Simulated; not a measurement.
# What PBE and CCSD(T) cost for CH3BClSi

CH3BClSi has 7 atoms, and is taken here with a charge of −1 and with spin multiplicity 1. A run at the CCSD(T)/def2-TZVPPD level (224 basis functions) finished in 69 s, on 2 threads of an Arm Neoverse V2. Every run below took under five minutes.

Neighbour distances: Si–C 1.67 Å, B–C 1.47 Å, Cl–H 1.29 Å, B–H 1.22 Å. No bond of normal length joins CH2BSi and HCl, which come within 3.46 Å. Single points, computed with an electronic-structure code. Settings: def2-TZVPPD (224 functions). Each one ran with 2 threads of an Arm Neoverse V2.

| Method | Energy (hartree) | Correlation energy (hartree) | HOMO–LUMO gap (eV) | Wall time | Notes |
| --- | --- | --- | --- | --- | --- |
| PBE-D4 | −814.02879 | – | – | 2.6 s |  |
| r²SCAN-D4 | −814.35227 | – | – | 4.4 s |  |
| B3LYP-D4 | −814.51137 | – | – | 3.4 s |  |
| PBE0-D4 | −814.09274 | – | 3.35 | 2.9 s |  |
| ωB97M-V | −814.37500 | – | – | 10 s |  |
| CCSD(T) | −813.36418 | −0.66635 | – | 69 s | 12 frozen orbitals |

At the same numerical settings on the same kind of machine, r²SCAN-D4 took about 1.7 times as long as PBE-D4, ωB97M-V about 3.9 times and CCSD(T) about 27 times.

The CCSD(T) run was launched with `dft run in.yaml --threads 2 --pin off --events-out ev --progress --plain --max-ram 4352MiB`.

Each time is the wall time of a single run on a host shared with other jobs, which makes it rough. The times of the program are those of a development build of December 2026. Unless noted, its times include a search for a lower state from other starts. The results hold for the settings shown, and need not be converged.
